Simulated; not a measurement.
C4H7K at 2 levels of theory: results, times and hardware

C4H7K (SMILES C[C]1([K])CC1) has 12 atoms, and is taken here as neutral and with spin multiplicity 1. A run at the r²SCAN-D4/def2-SVP level (115 basis functions) finished in 2.7 s, on 2 threads of an Arm Neoverse V2. Every run below took under ten seconds.

Neighbour distances: K–C 2.64 Å, C–C 1.50 to 1.52 Å, C–H 1.08 to 1.10 Å. Single points, run with an electronic-structure code. Each run used 2 threads of an Arm Neoverse V2.

Method     Basis                     Energy (hartree)  Wall time  Notes
r²SCAN-D4  def2-SVP (115 functions)  −756.15551        2.7 s      no search from other starts
HF         STO-3G (40 functions)     −746.69434        0.18 s

No cost ratio is given, since the runs differ in settings.

The r²SCAN-D4/def2-SVP run was launched with:
    dft run input.yaml --threads 2 --pin off --max-ram 4350MiB --events-out events.jsonl --progress --plain --runs-dir runs

Each time is the wall time of a single run on a shared host, where other jobs can slow it. The program was a development build of December 2026, and later builds may differ in speed. Unless noted, its times include a search for a lower state from other starts. The results hold for the settings shown, and need not be converged.
